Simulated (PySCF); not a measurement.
# C2H11BNPSi at 2 levels of theory: results, times and hardware

C2H11BNPSi (SMILES CN(C)BP[SiH3]) has 17 atoms, and is taken here as neutral and with spin multiplicity 1. An NMR calculation at the PBE0/pcSseg-1 level (171 basis functions) took 25 s in PySCF, on 1 thread of an Intel Xeon Platinum 8223CL. Every run below took under a minute.

Neighbour distances include: Si–P 2.22 Å, B–P 1.90 Å, C–N 1.45 Å, B–N 1.38 Å. NMR calculations, run with PySCF 2.14.0 (with in-house routines). Settings: density fitting.
- B97-D (MINI, 49 functions): 9.8 s on 1 thread of an Intel Xeon Platinum 8259CL (Cascade Lake); mean C shielding 166.2 ppm, mean H shielding 28.35 ppm, HOMO–LUMO gap 4.61 eV
- PBE0 (pcSseg-1, 171 functions): 25 s on 1 thread of an Intel Xeon Platinum 8223CL; mean C shielding 140.8 ppm, mean H shielding 28.37 ppm, HOMO–LUMO gap 6.52 eV

No ratio is drawn from the two times, since the runs differ in hardware and settings.

Each time is the wall time of a single run on a shared host, where other jobs can slow it. The results hold for the settings shown, and need not be converged.
